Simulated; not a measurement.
# The cost of calculations on AgAl3

The system is a crystal of composition AgAl3. A run at the r²SCAN level (4 atoms, 12×12×12 k mesh) finished in 33 s, on 1 thread of an Arm Neoverse V1.

Starting cell: 4 atoms, space group I4/mmm, edges of 5.003 Å, angles of 131.9°, 131.9° and 70.4°, 17.01 Å³ per atom. Relaxation of cell and atoms, computed with an electronic-structure code. Settings: plane waves to 420 eV with PAW; a 12×12×12 k mesh; no spin polarisation. PBE took 49 s on 1 thread of an Arm Neoverse V1. Result: relaxed volume 16.99 Å³/atom, no gap.

Another cell: 4 atoms, space group I4/mmm, edges of 5.006 Å, angles of 132°, 132° and 70.3°, 16.99 Å³ per atom. Single point with forces and stress, computed with an electronic-structure code. Settings: plane waves to 500 eV with PAW; a 12×12×12 k mesh; no spin polarisation. r²SCAN took 33 s on 1 thread of an Arm Neoverse V1. Result: no gap, pressure −2.6 GPa.

The r²SCAN run was launched with `dft run input.yaml --threads 1 --pin off --max-ram 2560MiB --backend cpu --events-out ev --progress --plain --runs-dir out`.

Times are wall-clock times, each measured once on a shared host, where other jobs can slow it. The program was a development build of December 2026, and later builds may differ in speed. Results belong to these settings; their convergence is not shown here.
